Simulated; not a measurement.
InNH4OCl2 at 2 levels of theory: results, times and hardware

InNH4OCl2 has 9 atoms, and is taken here as neutral and with spin multiplicity 1. A geometry optimisation at the PBE0-D4/def2-SVP level (110 basis functions) took 27 s, on 4 threads of an Arm Neoverse V2.

Neighbour distances at the start: In–Cl 2.32 to 2.33 Å, In–O 1.99 Å, O–H 0.97 Å, N–H 1.02 to 1.04 Å. No bond of normal length joins InHOCl2 and NH3, which come within 2.21 Å. Geometry optimisation, run with an electronic-structure code. Settings: def2-SVP (110 functions); core potential. PBE0-D4 took 27 s on 4 threads of an Arm Neoverse V2. Result: energy −1242.23573 hartree, dipole 4.88 D.

Neighbour distances at the start: In–Cl 2.37 to 2.43 Å, In–O 2.03 Å, O–H 0.98 Å, N–H 1.03 to 1.05 Å. No bond of normal length joins InHOCl2 and NH3, which come within 2.58 Å. Geometry optimisation, run with an electronic-structure code. Settings: def2-SVP (110 functions); core potential. BLYP took 29 s on 4 threads of an Arm Neoverse V1. Result: energy −1242.57353 hartree, dipole 4.82 D.

The PBE0-D4 run was launched with:
    dft run input.yaml --threads 4 --pin off --max-ram 5120MiB --backend cpu --events-out ev --progress --plain --runs-dir out

Each time is the wall time of a single run on a shared host, where other jobs can slow it. The program was a development build of December 2026, and later builds may differ in speed. Unless noted, its times include a search for a lower state from other starts. Results belong to these settings; their convergence is not shown here.
